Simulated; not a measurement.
# Timings for GaH2O2Cl: PBE, CCSD(T) and more

GaH2O2Cl has 6 atoms, and is taken here as neutral and with spin multiplicity 1. A run at the CCSD(T)/def2-TZVPP level (180 basis functions) needed 1.7 min, on 4 threads of an AMD EPYC. Every run below took under five minutes.

Neighbour distances: Ga–Cl 2.10 Å, Ga–O 1.67 to 2.15 Å, O–H 0.96 to 0.98 Å. The geometry need not be a minimum. Single points, run with an electronic-structure code. Each run used 4 threads of an AMD EPYC.

| Method | Basis | Energy (hartree) | Correlation energy (hartree) | HOMO–LUMO gap (eV) | Wall time | Notes |
| --- | --- | --- | --- | --- | --- | --- |
| BLYP-D4 | def2-TZVPP (180 functions) | −2536.89825 | – | – | 3.2 s |  |
| PBE-D4 | def2-TZVPP (180 functions) | −2536.21010 | – | – | 2.9 s |  |
| B97M-V | def2-TZVPP (180 functions) | −2536.29806 | – | – | 10 s |  |
| r²SCAN-D4 | def2-TZVPP (180 functions) | −2536.72581 | – | – | 7.0 s |  |
| HF | STO-3G (39 functions) | −2504.32221 | – | – | 0.71 s |  |
| B3LYP-D4 | def2-TZVPP (180 functions) | −2536.90618 | – | – | 6.0 s |  |
| PBE0-D4 | def2-TZVPP (180 functions) | −2536.27160 | – | 5.77 | 4.4 s |  |
| ωB97M-V | def2-TZVPP (180 functions) | −2536.66326 | – | – | 16 s |  |
| B2PLYP | def2-TZVPP (180 functions) | −2536.25182 | – | – | 13 s | 16 frozen orbitals |
| MP2 | def2-QZVPP (333 functions) | −2535.03530 | −1.22649 | – | 27 s | 16 frozen orbitals |
| RPA@PBE | def2-TZVPP (180 functions) | −2535.06862 | −1.39583 | – | 8.0 s | 16 frozen orbitals |
| CCSD(T) | def2-TZVPP (180 functions) | −2534.70955 | −0.96173 | – | 1.7 min | 16 frozen orbitals |

On like hardware and at like settings, B2PLYP/def2-TZVPP took about 4.5 times as long as PBE-D4/def2-TZVPP, RPA@PBE/def2-TZVPP about 2.8 times and CCSD(T)/def2-TZVPP about 35 times. No ratio to PBE-D4/def2-TZVPP is drawn for MP2/def2-QZVPP, since the runs differ in settings.

The CCSD(T)/def2-TZVPP run was launched with `dft run in.yaml --threads 4 --pin off --events-out ev --progress --plain --max-ram 9574MiB`.

Each time is the wall time of a single run on a host shared with other jobs, which makes it rough. The program was a development build of December 2026, and later builds may differ in speed. Unless noted, its times include a search for a lower state from other starts. Results belong to these settings; their convergence is not shown here.
